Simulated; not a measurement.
# What PBE and CCSD(T) cost for ZrH4Se4

ZrH4Se4 has 9 atoms, and is taken here with a charge of +1 and with spin multiplicity 2. A run at the CCSD(T)/def2-TZVPP level (304 basis functions) finished in 2.8 min, on one NVIDIA H100 GPU and 4 threads of an AMD EPYC 7R13 (Zen 3). Every run below took under five minutes.

Neighbour distances: Zr–Se 2.54 to 2.56 Å, Se–H 1.48 Å. Single points, run with an electronic-structure code. Settings: unrestricted; core potential. Each run used one NVIDIA H100 GPU and 4 threads of an AMD EPYC 7R13 (Zen 3).

| Method | Basis | Energy (hartree) | Correlation energy (hartree) | Wall time | Notes |
| --- | --- | --- | --- | --- | --- |
| PBE-D4 | def2-TZVPP (304 functions) | −9654.14568 | – | 30 s |  |
| r²SCAN-D4 | def2-TZVPP (304 functions) | −9655.54343 | – | 32 s |  |
| B3LYP-D4 | def2-TZVPP (304 functions) | −9655.72989 | – | 36 s |  |
| PBE0-D4 | def2-TZVPP (304 functions) | −9654.40914 | – | 32 s |  |
| ωB97M-V | def2-TZVPP (304 functions) | −9654.89471 | – | 54 s |  |
| B2PLYP | def2-TZVPP (304 functions) | −9653.94384 | – | 33 s | 36 frozen orbitals |
| MP2 | def2-QZVPP (557 functions) | −9651.00697 | −2.69329 | 60 s | 36 frozen orbitals |
| CCSD(T) | def2-TZVPP (304 functions) | −9649.63796 | −1.51731 | 2.8 min | 36 frozen orbitals |

No ratio to PBE-D4/def2-TZVPP is drawn for the higher levels, because of different settings or searches for a lower state.

The CCSD(T)/def2-TZVPP run was launched with `dft run in.yaml --threads 4 --pin off --events-out ev --progress --plain --max-ram 66560MiB --backend cuda --devices 0, --max-vram 37GiB`.

Times are wall-clock times, each measured once on a shared host, where other jobs can slow it. Other jobs may have used the GPU too. The times of the program are those of a development build of December 2026. Unless noted, its times include a search for a lower state from other starts. Results belong to these settings; their convergence is not shown here.
